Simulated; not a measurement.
# FeGa11O18 at 2 levels of theory: results, times and hardware

The system is a supercell of composition FeGa11O18 with a charge of −1 per cell. A run at the B3LYP level (30 atoms, 1×1×1 shifted k mesh) took 12 s, on one NVIDIA H100 GPU and 2 threads of an AMD EPYC 7R13 (Zen 3), building on an earlier run.

Cell: 30 atoms, edges of 9.250, 5.877 and 6.416 Å, angles of 103.3°, 103.9° and 90°, 10.96 Å³ per atom. Single points with forces, run with an electronic-structure code. Settings: plane waves to 420 eV with PAW (an earlier set); a 1×1×1 shifted k mesh; no spin polarisation. Each run used one NVIDIA H100 GPU and 2 threads of an AMD EPYC 7R13 (Zen 3).

| Method | Gap (eV) | Largest force (eV/Å) | Wall time | Notes |
| --- | --- | --- | --- | --- |
| PBE | 0.61 | 1.307 | 3.0 s |  |
| B3LYP | 3.21 | 1.485 | 12 s | started from an earlier run |

No cost ratio is given, since the runs differ in settings. The gap is 2.60 eV wider with B3LYP than with PBE. At one k point in this cell, the results of B3LYP may be off. The forces show that the atoms are well away from equilibrium.

Each time is the wall time of a single run on a host shared with other jobs, which makes it rough. Other jobs may have used the GPU too. The times of the program are those of a development build of December 2026. Gaps lie between the cell's highest filled and lowest empty level on the k mesh. The 1×1×1 mesh is coarse, and a denser one would cost more. Results belong to these settings; their convergence is not shown here.
